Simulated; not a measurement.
# C3H7FGeO: results and run times by method

C3H7FGeO (SMILES F[C]1([GeH3])CCO1) has 13 atoms, and is taken here as neutral and with spin multiplicity 1. A run at the CCSD(T)/def2-SVP level (137 basis functions) took 1.9 min, on 2 threads of an AMD EPYC (Zen 3). Every run below took under five minutes.

Neighbour distances include: Ge–C 2.00 Å, C–F 1.39 Å, C–O 1.42 to 1.45 Å, C–C 1.54 Å. Single points, run with an electronic-structure code. Each run used 2 threads of an AMD EPYC (Zen 3).

| Method | Basis | Energy (hartree) | Correlation energy (hartree) | Wall time | Notes |
| --- | --- | --- | --- | --- | --- |
| MP2 | def2-TZVPP (301 functions) | −2368.65294 | −1.24457 | 35 s | 14 frozen orbitals |
| CCSD(T) | def2-SVP (137 functions) | −2367.88367 | −1.08553 | 1.9 min | 14 frozen orbitals |

No cost ratio is given, since the runs differ in settings.

Another geometry was used too. Neighbour distances include: Ge–C 1.98 Å, C–F 1.39 Å, C–O 1.41 to 1.43 Å, C–C 1.53 Å. Single point, run with an electronic-structure code. Settings: def2-SVP (137 functions); no search from other starts. r²SCAN-D4 took 7.2 s on 2 threads of an AMD EPYC (Zen 3). Result: energy −2369.90821 hartree, HOMO–LUMO gap 6.93 eV.

The CCSD(T)/def2-SVP run was launched with `dft run input.yaml --threads 2 --pin off --max-ram 5220MiB --events-out events.jsonl --progress --plain --runs-dir runs`.

Each time is the wall time of a single run on a host shared with other jobs, which makes it rough. The times of the program are those of a development build of December 2026. Unless noted, its times include a search for a lower state from other starts. The results hold for the settings shown, and need not be converged.
